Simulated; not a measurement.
# NaH2 at 12 levels of theory: results, times and hardware

NaH2 has 3 atoms, and is taken here with a charge of +1 and with spin multiplicity 3, which need not be its ground state. A run at the CCSDT(Q)/cc-pVTZ level (62 basis functions) needed 3.5 s, on 1 thread of an Arm Neoverse V2. Every run below took under a minute.

Neighbour distances: Na–H 2.44 Å, H–H 0.75 Å. Single points, run with an electronic-structure code. Each run used 1 thread of an Arm Neoverse V2.

| Method | Basis | Energy (hartree) | Correlation energy (hartree) | Wall time | Notes |
| --- | --- | --- | --- | --- | --- |
| LDA | cc-pVQZ (119 functions) | −161.99539 | – | 3.3 s | unrestricted |
| PBE | cc-pVQZ (119 functions) | −162.76184 | – | 8.5 s | unrestricted |
| r²SCAN | cc-pVQZ (119 functions) | −162.85251 | – | 7.5 s | unrestricted |
| HF | cc-pVQZ (119 functions) | −162.45159 | – | 0.63 s | unrestricted |
| B3LYP | cc-pVQZ (119 functions) | −162.88996 | – | 6.5 s | unrestricted |
| PBE0 | cc-pVQZ (119 functions) | −162.77790 | – | 5.5 s | unrestricted |
| ωB97M-V | cc-pVQZ (119 functions) | −162.84658 | – | 15 s | unrestricted |
| B2PLYP | cc-pVQZ (119 functions) | −162.75299 | – | 3.8 s | 5 frozen orbitals; unrestricted |
| RPA@PBE | cc-pVQZ (119 functions) | −162.49255 | −0.04856 | 13 s | 5 frozen orbitals; unrestricted |
| CCSD(T) | cc-pVQZ (119 functions) | −162.45722 | −0.00562 | 4.8 s | 5 frozen orbitals; unrestricted |
| CCSDT | def2-TZVP (44 functions) | −162.40361 | −0.00142 | 0.78 s | 5 frozen orbitals; restricted open-shell; no search from other starts |
| CCSDT(Q) | cc-pVTZ (62 functions) | −162.45552 | −0.00543 | 3.5 s | 5 frozen orbitals; restricted open-shell |

No ratio to PBE/cc-pVQZ is drawn for the higher levels, because of different settings or searches for a lower state.

The CCSDT(Q)/cc-pVTZ run was launched with `dft run in.yaml --threads 1 --pin off --events-out ev --progress --plain --max-ram 2393MiB`.

Each time is the wall time of a single run on a shared host, where other jobs can slow it. The program was a development build of December 2026, and later builds may differ in speed. Unless noted, its times include a search for a lower state from other starts. The results hold for the settings shown, and need not be converged.
